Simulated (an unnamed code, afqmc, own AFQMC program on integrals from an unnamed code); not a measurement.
# NH2S: results and run times by method

NH2S has 4 atoms, and is taken here as neutral and with spin multiplicity 4, which need not be its ground state. A run at the CCSD(T)/def2-QZVPP level (187 basis functions) needed 10 min in the unnamed code, on 1 thread of an Arm Neoverse V2.

Neighbour distances: N–S 1.62 Å, S–H 1.35 Å, N–H 1.02 Å. Single points, computed with the unnamed code.

| Method | Basis | Energy (hartree) | Correlation energy (hartree) | Wall time | Hardware | Notes |
| --- | --- | --- | --- | --- | --- | --- |
| PBE | cc-pVDZ (42 functions) | −453.63812 | – | 0.48 s | 1 thread, AMD EPYC 9R45 (Zen 5) | unrestricted |
| r²SCAN | cc-pVDZ (42 functions) | −453.81533 | – | 0.99 s | 1 thread, AMD EPYC 9R45 (Zen 5) | unrestricted |
| HF | cc-pVDZ (42 functions) | −452.87514 | – | 1.0 s | 1 thread, AMD EPYC 9R45 (Zen 5) | unrestricted |
| B3LYP | cc-pVDZ (42 functions) | −453.88399 | – | 0.57 s | 1 thread, AMD EPYC 9R45 (Zen 5) | unrestricted |
| PBE0 | cc-pVDZ (42 functions) | −453.66490 | – | 0.57 s | 1 thread, AMD EPYC 9R45 (Zen 5) | unrestricted |
| ωB97M-V | cc-pVDZ (42 functions) | −453.80833 | – | 2.2 s | 1 thread, AMD EPYC 9R45 (Zen 5) | unrestricted |
| B2PLYP | cc-pVDZ (42 functions) | −453.66560 | – | 0.87 s | 1 thread, AMD EPYC 9R45 (Zen 5) | 6 frozen orbitals; unrestricted |
| MP2 | cc-pVDZ (42 functions) | −453.15004 | −0.28923 | 0.87 s | 1 thread, AMD EPYC 9R45 (Zen 5) | 6 frozen orbitals; restricted open-shell; also forces |
| RPA@PBE | cc-pVDZ (42 functions) | −453.33071 | −0.48642 | 0.78 s | 1 thread, AMD EPYC 9R45 (Zen 5) | 6 frozen orbitals; unrestricted |
| CCSD(T) | cc-pVDZ (42 functions) | −453.19026 | −0.31512 | 1.7 s | 1 thread, AMD EPYC 9R45 (Zen 5) | 6 frozen orbitals; unrestricted |
| CCSD(T) | def2-TZVPP (101 functions) | −453.33062 | −0.40347 | 14 s | 1 × NVIDIA H100 + 2 threads, AMD EPYC 7R13 (Zen 3) | 6 frozen orbitals; unrestricted |
| CCSD(T) | def2-QZVPP (187 functions) | −453.37543 | −0.43107 | 10 min | 1 thread, Arm Neoverse V2 | 6 frozen orbitals; unrestricted |
| CCSDT | 6-31G (26 functions) | −452.92745 | −0.17672 | 7.0 s | 1 thread, AMD EPYC 9R45 (Zen 5) | 6 frozen orbitals; restricted open-shell; also forces |
| CCSDT(Q) | cc-pVDZ (42 functions) | −453.19304 | −0.31789 | 13 s | 1 thread, AMD EPYC 9R45 (Zen 5) | 6 frozen orbitals; unrestricted |

No ratio to PBE/cc-pVDZ is drawn for the higher levels, because of different hardware or settings or searches for a lower state. CCSDT(Q)/cc-pVDZ lies 2.78 millihartree below CCSD(T)/cc-pVDZ. The T1 diagnostic reaches 0.054, so coupled cluster is less dependable here than usual.

The geometry is the same as above. Single point, run with afqmc (an in-house AFQMC program). Settings: cc-pVDZ (42 functions); unrestricted; 13 correlated electrons; integrals made beforehand. AFQMC/CISD (phaseless, with the CISD trial state; statistical error 0.84 millihartree) result: energy −453.19128 hartree.

The CCSD(T)/def2-QZVPP run was launched with `dft run in.yaml --threads 1 --pin off --events-out ev --progress --plain --max-ram 1843MiB`.

Times are wall-clock times, each measured once on a shared host, where other jobs can slow it. Other jobs may have used the GPU too. The times of the unnamed code are those of a development build of December 2026. Unless noted, its times include a search for a lower state from other starts. The results hold for the settings shown, and need not be converged.
